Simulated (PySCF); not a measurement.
# BSiPH6S: results and run times by method

BSiPH6S (SMILES [SiH3]SBP) has 10 atoms, and is taken here as neutral and with spin multiplicity 1. An NMR calculation at the B3LYP/pcSseg-2 level (249 basis functions) finished in 12 s in PySCF, on 1 thread of an AMD EPYC 9R45 (Zen 5). Every run below took under a minute.

Neighbour distances include: Si–S 2.17 Å, B–S 1.79 Å, B–P 1.90 Å, P–H 1.42 Å. NMR calculations, run with PySCF 2.14.0 (with in-house routines). Settings: pcSseg-2 (249 functions); density fitting.

| Method | Mean H shielding (ppm) | HOMO–LUMO gap (eV) | Wall time | Hardware |
| --- | --- | --- | --- | --- |
| BP86 | 26.37 | 3.94 | 18 s | 1 thread, AMD EPYC 9R45 (Zen 5) |
| PBE | 26.29 | 3.92 | 18 s | 1 thread, AMD EPYC 9R45 (Zen 5) |
| B3LYP | 26.70 | 5.48 | 12 s | 1 thread, AMD EPYC 9R45 (Zen 5) |
| PBE0 | 26.46 | 5.86 | 26 s | 1 thread, Arm Neoverse V1 |

With matching settings and hardware, B3LYP took about 0.70 times as long as PBE. A ratio under one can come from fewer iterations or a quieter host. No ratio to PBE is drawn for PBE0, since the runs differ in hardware.

Times are wall-clock times, each measured once on a host shared with other jobs, which makes it rough. The results hold for the settings shown, and need not be converged.
